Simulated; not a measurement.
# What PBE and PBE0 cost for BNH6O

BNH6O has 9 atoms, and is taken here as neutral and with spin multiplicity 1. A geometry optimisation at the PBE0-D4/def2-SVP level (72 basis functions) needed 35 s, on 1 thread of an Arm Neoverse V1.

Neighbour distances at the start include: B–O 1.36 Å, B–N 1.48 Å, O–H 0.96 Å, N–H 1.01 Å. No bond of normal length joins BNH4O and H2, which come within 2.20 Å. Geometry optimisation, computed with an electronic-structure code. Settings: def2-SVP (72 functions). PBE0-D4 took 35 s on 1 thread of an Arm Neoverse V1. Result: energy −158.19082 hartree, dipole 2.93 D.

Neighbour distances at the start include: B–O 1.39 Å, B–N 1.41 Å, O–H 0.97 Å, N–H 1.02 Å. No bond of normal length joins BNH4O and H2, which come within 2.22 Å. Geometry optimisation, run with an electronic-structure code. Settings: def2-SVP (72 functions). PBE-D4 took 50 s on 1 thread of an Arm Neoverse V1. Result: energy −158.17520 hartree, dipole 3.27 D.

The PBE0-D4 run was launched with `dft run input.yaml --threads 1 --pin off --max-ram 2048MiB --backend cpu --events-out ev --progress --plain --runs-dir out`.

Each time is the wall time of a single run on a host shared with other jobs, which makes it rough. The program was a development build of December 2026, and later builds may differ in speed. Unless noted, its times include a search for a lower state from other starts. The results hold for the settings shown, and need not be converged.
